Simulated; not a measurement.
# Timings for C2H3S: PBE, CCSD(T) and more

C2H3S has 6 atoms, and is taken here with a charge of −1 and with spin multiplicity 1. A run at the CCSD(T)/def2-TZVPPD level (176 basis functions) needed 22 s, on 2 threads of an Arm Neoverse V2. Every run below took under a minute.

Neighbour distances: C–C 1.20 Å, S–H 1.35 Å, C–H 1.06 to 1.10 Å. No bond of normal length joins C2H2 and HS, which come within 2.35 Å. Single points, computed with an electronic-structure code. Settings: def2-TZVPPD (176 functions). Hardware for each run: 2 threads of an Arm Neoverse V2.
- PBE-D4: 1.2 s; energy −475.93670 hartree
- r²SCAN-D4: 2.5 s; energy −476.13212 hartree
- B3LYP-D4: 1.8 s; energy −476.24607 hartree
- PBE0-D4: 1.6 s; energy −475.97166 hartree, HOMO–LUMO gap 4.02 eV
- ωB97M-V: 5.5 s; energy −476.15308 hartree
- CCSD(T) (7 frozen orbitals): 22 s; energy −475.56941 hartree, correlation energy −0.56796 hartree

With matching settings and hardware, r²SCAN-D4 took about 2.1 times as long as PBE-D4, ωB97M-V about 4.6 times and CCSD(T) about 18 times.

The CCSD(T) run was launched with `dft run in.yaml --threads 2 --pin off --events-out ev --progress --plain --max-ram 4352MiB`.

Times are wall-clock times, each measured once on a shared host, where other jobs can slow it. The program was a development build of December 2026, and later builds may differ in speed. Unless noted, its times include a search for a lower state from other starts. The results hold for the settings shown, and need not be converged.
